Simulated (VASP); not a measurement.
# The cost of calculations on W2Ru

The system is a crystal of composition W2Ru. A run at the r²SCAN level (6 atoms, 12×12×4 k mesh) finished in 16 min in VASP, with 1 MPI rank on an Intel Xeon.

Cell: 6 atoms, space group P6_3/mmc, edges of 2.785, 2.785 and 13.831 Å, angles of 90°, 90° and 120°, 15.49 Å³ per atom. Single points with forces and stress, run with VASP 6.6.1. Settings: a 12×12×4 k mesh; no spin polarisation.

| Method | Basis | Gap (eV) | Pressure (GPa) | Largest force (eV/Å) | Wall time | Hardware | Notes |
| --- | --- | --- | --- | --- | --- | --- | --- |
| PBE | PAW (Ru_pv, W_sv), 500 eV | none | 0.5 | 0.001 | 3.1 min | 1 MPI rank, AMD EPYC (Zen 5) | also fields on a grid |
| r²SCAN | PAW (Ru_pv, W_sv), 550 eV | none | −3.8 | 0.062 | 16 min | 1 MPI rank, Intel Xeon |  |

No cost ratio is given, since the runs differ in hardware and settings. The time of r²SCAN includes a first step with PBE, which took 4.3 min.

Each step of the r²SCAN run was launched with `mpirun -np 1 vasp_std > vasp.out`.

Each time is the wall time of a single run on a host shared with other jobs, which makes it rough. Results belong to these settings; their convergence is not shown here.
